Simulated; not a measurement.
# C5H8O: results and run times by method

C5H8O (SMILES O=C1CCCC1) has 14 atoms, and is taken here as neutral and with spin multiplicity 3, which need not be its ground state. A run at the B3LYP/6-31G* level (106 basis functions) took 29 s, on 1 thread of an Arm Neoverse V1. Every run below took under a minute.

Neighbour distances: C–O 1.20 Å, C–C 1.52 to 1.53 Å, C–H 1.09 to 1.10 Å. Single points, run with an electronic-structure code. Settings: unrestricted. Each run used 1 thread of an Arm Neoverse V1.

| Method | Basis | Energy (hartree) | Wall time |
| --- | --- | --- | --- |
| HF | 3-21G (70 functions) | −267.25673 | 2.7 s |
| B3LYP | 6-31G* (106 functions) | −270.43392 | 29 s |

No ratio is drawn from the two times, since the runs differ in settings.

The B3LYP/6-31G* run was launched with `dft run job.yaml --threads 1 --pin off --max-ram 3480MiB --events-out events.jsonl --progress --plain --runs-dir runs`.

Times are wall-clock times, each measured once on a host shared with other jobs, which makes it rough. The times of the program are those of a development build of December 2026. Unless noted, its times include a search for a lower state from other starts. Results belong to these settings; their convergence is not shown here.
